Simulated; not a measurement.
# CH4MoO2S2: results and run times by method

CH4MoO2S2 has 10 atoms, and is taken here as neutral and with spin multiplicity 3, which need not be its ground state. A run at the r²SCAN-D4/def2-SVP level (129 basis functions) needed 3.9 s, on 2 threads of an AMD EPYC 9R45 (Zen 5). Every run below took under ten seconds.

Neighbour distances include: Mo–S 2.27 to 2.43 Å, Mo–O 1.63 to 1.75 Å, C–S 1.83 Å, O–H 0.96 Å. Single points, run with an electronic-structure code. Settings: unrestricted. Each run used 2 threads of an AMD EPYC 9R45 (Zen 5).
- r²SCAN-D4 (def2-SVP, 129 functions; no search from other starts; core potential): 3.9 s; energy −1055.09125 hartree
- HF (STO-3G, 64 functions): 8.1 s; energy −4909.80812 hartree

No ratio is drawn from the two times, since the runs differ in settings. ⟨S²⟩ of the unrestricted determinant reaches 2.38, against 2.00 for a pure spin state.

The r²SCAN-D4/def2-SVP run was launched with `dft run input.yaml --threads 2 --pin off --max-ram 6090MiB --events-out events.jsonl --progress --plain --runs-dir runs`.

Each time is the wall time of a single run on a host shared with other jobs, which makes it rough. The times of the program are those of a development build of December 2026. Unless noted, its times include a search for a lower state from other starts. Results belong to these settings; their convergence is not shown here.
